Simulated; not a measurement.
The cost of calculations on ThB6

The system is a crystal of composition ThB6. A run at the r²SCAN level (7 atoms, 8×8×8 k mesh) needed 3.3 s, on 4 threads of an Arm Neoverse V1.

Cell: 7 atoms, space group Pm-3m, edges of 4.109 Å, angles of 90°, 9.91 Å³ per atom. Single points with forces, stress and populations, run with an electronic-structure code. Settings: an 8×8×8 k mesh; no spin polarisation. Hardware for each run: 4 threads of an Arm Neoverse V1.

Method  Basis        Gap (eV)  Pressure (GPa)  Largest force (eV/Å)  Wall time  Notes
LDA     PAW, 420 eV  none      −7.8            0.154                 1.5 s
PBEsol  PAW, 420 eV  none      −3.5            0.023                 1.6 s
r²SCAN  PAW, 500 eV  none      −0.2            0.035                 3.3 s      also fields on a grid

No ratio to LDA is drawn for r²SCAN, since the runs differ in settings.

Starting cell: 7 atoms, space group Pm-3m, edges of 4.113 Å, angles of 90°, 9.94 Å³ per atom. Relaxation of the atoms, run with an electronic-structure code. Settings: plane waves to 500 eV with PAW; a 6×6×6 k mesh; no spin polarisation. r²SCAN took 2.2 s on 8 threads of an Arm Neoverse V2. Result: no gap.

The r²SCAN (single point) run was launched with:
    dft run input.yaml --threads 4 --pin off --max-ram 8192MiB --backend cpu --events-out ev --progress --plain --runs-dir out

Times are wall-clock times, each measured once on a shared host, where other jobs can slow it. The program was a development build of December 2026, and later builds may differ in speed. Results belong to these settings; their convergence is not shown here.
